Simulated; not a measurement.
# CHAgO: results and run times by method

CHAgO (SMILES O[C][Ag]) has 4 atoms, and is taken here as neutral and with spin multiplicity 1. A run at the r²SCAN-D4/def2-SVP level (64 basis functions) took 0.78 s, on 2 threads of an Arm Neoverse V2.

Neighbour distances: Ag–C 2.03 Å, C–O 1.31 Å, O–H 0.98 Å. Single points, run with an electronic-structure code. Each one ran with 2 threads of an Arm Neoverse V2.

| Method | Basis | Energy (hartree) | Wall time | Notes |
| --- | --- | --- | --- | --- |
| r²SCAN-D4 | def2-SVP (64 functions) | −260.66277 | 0.78 s | no search from other starts; core potential |
| HF | STO-3G (38 functions) | −5258.20948 | 0.44 s |  |

No cost ratio is given, since the runs differ in settings.

The r²SCAN-D4/def2-SVP run was launched with `dft run input.yaml --threads 2 --pin off --max-ram 4350MiB --events-out events.jsonl --progress --plain --runs-dir runs`.

Times are wall-clock times, each measured once on a shared host, where other jobs can slow it. The times of the program are those of a development build of December 2026. Unless noted, its times include a search for a lower state from other starts. Results belong to these settings; their convergence is not shown here.
